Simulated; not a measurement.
# Timings for C4H7BSSi: r²SCAN, CCSD(T) and more

C4H7BSSi (SMILES [SiH3]C1=CB(S)C=C1) has 14 atoms, and is taken here as neutral and with spin multiplicity 1. A run at the CCSD(T)/def2-SVP level (141 basis functions) finished in 80 s, on 2 threads of an AMD EPYC (Zen 3). Every run below took under five minutes.

Neighbour distances include: B–S 1.78 Å, Si–C 1.87 Å, C–C 1.35 to 1.52 Å, B–C 1.57 to 1.58 Å. Single points, run with an electronic-structure code. Each one ran with 2 threads of an AMD EPYC (Zen 3).

| Method | Basis | Energy (hartree) | Correlation energy (hartree) | Wall time | Notes |
| --- | --- | --- | --- | --- | --- |
| MP2 | def2-TZVPP (337 functions) | −867.78951 | −1.01884 | 42 s | 15 frozen orbitals |
| CCSD(T) | def2-SVP (141 functions) | −867.27294 | −0.93445 | 80 s | 15 frozen orbitals |

No ratio is drawn from the two times, since the runs differ in settings.

Another geometry was used too. Neighbour distances include: B–S 1.76 Å, Si–C 1.88 Å, C–C 1.34 to 1.49 Å, B–C 1.57 Å. Single point, run with an electronic-structure code. Settings: def2-SVP (141 functions); no search from other starts. r²SCAN-D4 took 6.0 s on 2 threads of an AMD EPYC (Zen 3). Result: energy −868.64270 hartree, HOMO–LUMO gap 2.31 eV.

The CCSD(T)/def2-SVP run was launched with `dft run input.yaml --threads 2 --pin off --max-ram 5220MiB --events-out events.jsonl --progress --plain --runs-dir runs`.

Times are wall-clock times, each measured once on a shared host, where other jobs can slow it. The program was a development build of December 2026, and later builds may differ in speed. Unless noted, its times include a search for a lower state from other starts. Results belong to these settings; their convergence is not shown here.
